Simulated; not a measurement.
# Ga4H6O9 at 2 levels of theory: results, times and hardware

Ga4H6O9 has 19 atoms, and is taken here with a charge of −1 and with spin multiplicity 2. A run at the PBE0-D4/def2-SVP level (284 basis functions) needed 51 s, on 4 threads of an Arm Neoverse V1. Every run below took under a minute.

Neighbour distances include: Ga–Ga 2.61 to 2.88 Å, Ga–O 1.77 to 2.07 Å, O–O 1.46 Å, Ga–H 1.54 Å. Single points, computed with an electronic-structure code. Settings: def2-SVP (284 functions); unrestricted; no search from other starts. Hardware for each run: 4 threads of an Arm Neoverse V1.
- PBE-D4 (started from an earlier run): 23 s; energy −8377.03019 hartree
- PBE0-D4: 51 s; energy −8377.15813 hartree

No cost ratio is given, since the runs differ in settings. The highest filled level lies above zero in at least one run, where the extra charge is then held only by the finite basis.

The PBE0-D4 run was launched with `dft run in.yaml --threads 4 --pin off --events-out ev --progress --plain --max-ram 6963MiB`.

Each time is the wall time of a single run on a host shared with other jobs, which makes it rough. The program was a development build of December 2026, and later builds may differ in speed. The results hold for the settings shown, and need not be converged.
